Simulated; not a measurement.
# C20H12ClN4Rh: results and run times by method

C20H12ClN4Rh has 38 atoms, and is taken here as neutral and with spin multiplicity 1. A run at the RPA@PBE/def2-SVP level (445 basis functions) finished in 13 s, on one NVIDIA H100 GPU and 2 threads of an AMD EPYC 7R13 (Zen 3), building on an earlier run. Every run below took under a minute.

Neighbour distances include: Rh–Cl 2.27 Å, Rh–N 2.03 Å, C–N 1.38 Å, C–C 1.37 to 1.44 Å. Single points, run with an electronic-structure code. Settings: no search from other starts; core potential; started from an earlier run. Hardware for each run: one NVIDIA H100 GPU and 2 threads of an AMD EPYC 7R13 (Zen 3).

| Method | Basis | Energy (hartree) | Correlation energy (hartree) | HOMO–LUMO gap (eV) | Dipole (D) | Wall time | Notes |
| --- | --- | --- | --- | --- | --- | --- | --- |
| PBE-D4 | def2-TZVP (893 functions) | −1558.36203 | – | 1.38 | – | 9.0 s | density fitting |
| revPBE-D4 | def2-TZVP (893 functions) | −1559.56675 | – | 1.40 | – | 8.5 s | density fitting |
| r²SCAN-D4 | def2-TZVP (893 functions) | −1559.15243 | – | 1.67 | – | 10 s | density fitting |
| B3LYP-D4 | def2-TZVP (893 functions) | −1559.79108 | – | 2.70 | 2.49 | 14 s | density fitting; also forces |
| PBE0-D4 | def2-TZVP (893 functions) | −1558.37805 | – | 3.06 | 2.51 | 14 s | density fitting; also forces |
| r²SCAN0-D4 | def2-TZVP (893 functions) | −1558.94068 | – | 3.16 | – | 12 s | density fitting |
| MP2 | def2-SVP (445 functions) | −1554.34177 | −3.82306 | – | – | 10 s | 29 frozen orbitals |
| RPA@PBE | def2-SVP (445 functions) | −1555.98345 | −5.71411 | – | – | 13 s | 29 frozen orbitals |

No ratio to PBE-D4/def2-TZVP is drawn for the higher levels, because of different settings or a start from an earlier run.

The RPA@PBE/def2-SVP run was launched with `dft run in.yaml --threads 2 --pin off --events-out ev --progress --plain --max-ram 22528MiB --backend cuda --devices 0, --max-vram 18GiB`.

Each time is the wall time of a single run on a host shared with other jobs, which makes it rough. Other jobs may have used the GPU too. The times of the program are those of a development build of December 2026. The results hold for the settings shown, and need not be converged.
